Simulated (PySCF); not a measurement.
# How long does PBE0 take for Al2As2NH8SF3?

Al2As2NH8SF3 (SMILES FN(F)F.[SH][AlH-]1[AsH2+][AlH2-][AsH2+]1) has 17 atoms, and is taken here as neutral and with spin multiplicity 1. An NMR calculation at the PBE0/pcSseg-1 level (262 basis functions) finished in 1.9 min in PySCF, on 1 thread of an Arm Neoverse V1. Every run below took under five minutes.

Neighbour distances include: Al–As 2.49 to 2.56 Å, Al–S 2.20 Å, N–F 1.35 to 1.36 Å, As–H 1.51 to 1.52 Å. No bond of normal length joins Al2As2H8S and NF3, which come within 2.57 Å. NMR calculations, computed with PySCF 2.14.0 (with in-house routines). Settings: density fitting. Each one ran with 1 thread of an Arm Neoverse V1.

| Method | Basis | Mean H shielding (ppm) | HOMO–LUMO gap (eV) | Wall time | Notes |
| --- | --- | --- | --- | --- | --- |
| BHandHLYP | pcSseg-0 (141 functions) | 30.06 | 7.20 | 42 s |  |
| PBE0 | pcSseg-1 (262 functions) | 28.20 | 5.10 | 1.9 min | also field gradients |

No ratio is drawn from the two times, since the runs differ in settings.

Each time is the wall time of a single run on a host shared with other jobs, which makes it rough. Results belong to these settings; their convergence is not shown here.
